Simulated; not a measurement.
# The cost of calculations on CH8N3OV

CH8N3OV has 14 atoms, and is taken here as neutral and with spin multiplicity 1. A run at the r²SCAN-D4/def2-SVP level (141 basis functions) took 5.4 s, on 2 threads of an Intel Xeon Platinum 8259CL (Cascade Lake).

Neighbour distances include: V–O 1.58 Å, V–N 1.76 to 2.58 Å, C–O 1.36 Å, N–N 1.27 to 1.36 Å. Single points, computed with an electronic-structure code. Hardware for each run: 2 threads of an Intel Xeon Platinum 8259CL (Cascade Lake).
- r²SCAN-D4 (def2-SVP, 141 functions; no search from other starts): 5.4 s; energy −1225.76939 hartree, HOMO–LUMO gap 1.14 eV
- HF (STO-3G, 51 functions): 1.6 s; energy −1210.10721 hartree

No cost ratio is given, since the runs differ in settings.

The r²SCAN-D4/def2-SVP run was launched with `dft run input.yaml --threads 2 --pin off --max-ram 6090MiB --events-out events.jsonl --progress --plain --runs-dir runs`.

Each time is the wall time of a single run on a host shared with other jobs, which makes it rough. The program was a development build of December 2026, and later builds may differ in speed. Unless noted, its times include a search for a lower state from other starts. The results hold for the settings shown, and need not be converged.
